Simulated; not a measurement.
# AlBSiH5O: results and run times by method

AlBSiH5O has 9 atoms, and is taken here with a charge of +1 and with spin multiplicity 1. A run at the CCSD(T)/def2-TZVPP level (216 basis functions) finished in 32 s, on 2 threads of an Intel Xeon 6975P-C (Granite Rapids). Every run below took under a minute.

Neighbour distances include: Al–Si 2.33 Å, Si–O 1.83 Å, Al–O 1.87 Å, B–O 1.40 Å. Single points, run with an electronic-structure code. Settings: def2-TZVPP (216 functions). Each one ran with 2 threads of an Intel Xeon 6975P-C (Granite Rapids).

| Method | Energy (hartree) | Correlation energy (hartree) | HOMO–LUMO gap (eV) | Wall time | Notes |
| --- | --- | --- | --- | --- | --- |
| PBE-D4 | −634.41427 | – | – | 1.7 s |  |
| r²SCAN-D4 | −634.71840 | – | – | 3.7 s |  |
| B3LYP-D4 | −634.89477 | – | – | 3.2 s |  |
| PBE0-D4 | −634.47517 | – | 5.81 | 2.7 s |  |
| ωB97M-V | −634.75090 | – | – | 8.0 s |  |
| CCSD(T) | −633.74824 | −0.56950 | – | 32 s | 12 frozen orbitals |

On like hardware and at like settings, r²SCAN-D4 took about 2.2 times as long as PBE-D4, ωB97M-V about 4.7 times and CCSD(T) about 19 times.

The CCSD(T) run was launched with `dft run in.yaml --threads 2 --pin off --events-out ev --progress --plain --max-ram 4352MiB`.

Each time is the wall time of a single run on a host shared with other jobs, which makes it rough. The program was a development build of December 2026, and later builds may differ in speed. Unless noted, its times include a search for a lower state from other starts. Results belong to these settings; their convergence is not shown here.
